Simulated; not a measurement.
# The cost of calculations on Li2ScP2HO8

The system is a periodic cell of composition Li2ScP2HO8. A run at the r²SCAN level (28 atoms, 4×3×3 k mesh) took 3.0 min, on 1 thread of an Arm Neoverse V1. Every run below took under five minutes.

Cell: 28 atoms, space group P2_1, edges of 4.913, 8.301 and 7.760 Å, angles of 90°, 104° and 90°, 10.97 Å³ per atom. Single points with forces, stress, populations and field gradients, computed with an electronic-structure code. Settings: a 4×3×3 k mesh; no spin polarisation. Each run used 1 thread of an Arm Neoverse V1.

| Method | Basis | Gap (eV) | Pressure (GPa) | Largest force (eV/Å) | Wall time |
| --- | --- | --- | --- | --- | --- |
| PBE | PAW, 420 eV | 4.78 | −0.1 | 0.195 | 95 s |
| r²SCAN | PAW, 500 eV | 5.33 | −5.0 | 0.611 | 3.0 min |

No cost ratio is given, since the runs differ in settings.

The r²SCAN run was launched with `dft run input.yaml --threads 1 --pin off --max-ram 2560MiB --backend cpu --events-out ev --progress --plain --runs-dir out`.

Each time is the wall time of a single run on a host shared with other jobs, which makes it rough. The times of the program are those of a development build of December 2026. Gaps are read on the k mesh, which can miss the band edges. Results belong to these settings; their convergence is not shown here.
